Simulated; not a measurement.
# Cu4Te at 3 levels of theory: results, times and hardware

Cu4Te has 5 atoms, and is taken here with a charge of −1 and with spin multiplicity 2. A run at the PBE0-D4/def2-TZVPD level (251 basis functions) took 72 s, on 4 threads of an Arm Neoverse V2. Every run below took under five minutes.

Neighbour distances: Cu–Te 2.54 Å, Cu–Cu 2.35 to 2.38 Å. Single points, computed with an electronic-structure code. Settings: def2-TZVPD (251 functions); unrestricted; no search from other starts; core potential. Each run used 4 threads of an Arm Neoverse V2.

| Method | Energy (hartree) | Wall time | Notes |
| --- | --- | --- | --- |
| PBE-D4 | −6829.37595 | 34 s | started from an earlier run |
| r²SCAN-D4 | −6830.38911 | 84 s | started from an earlier run |
| PBE0-D4 | −6829.34825 | 72 s |  |

No ratio to PBE-D4 is drawn for r²SCAN-D4 or PBE0-D4, because of different settings or a start from an earlier run. The highest filled level lies above zero in at least one run, where the extra charge is then held only by the finite basis.

The PBE0-D4 run was launched with `dft run in.yaml --threads 4 --pin off --events-out ev --progress --plain --max-ram 4787MiB`.

Each time is the wall time of a single run on a shared host, where other jobs can slow it. The program was a development build of December 2026, and later builds may differ in speed. The results hold for the settings shown, and need not be converged.
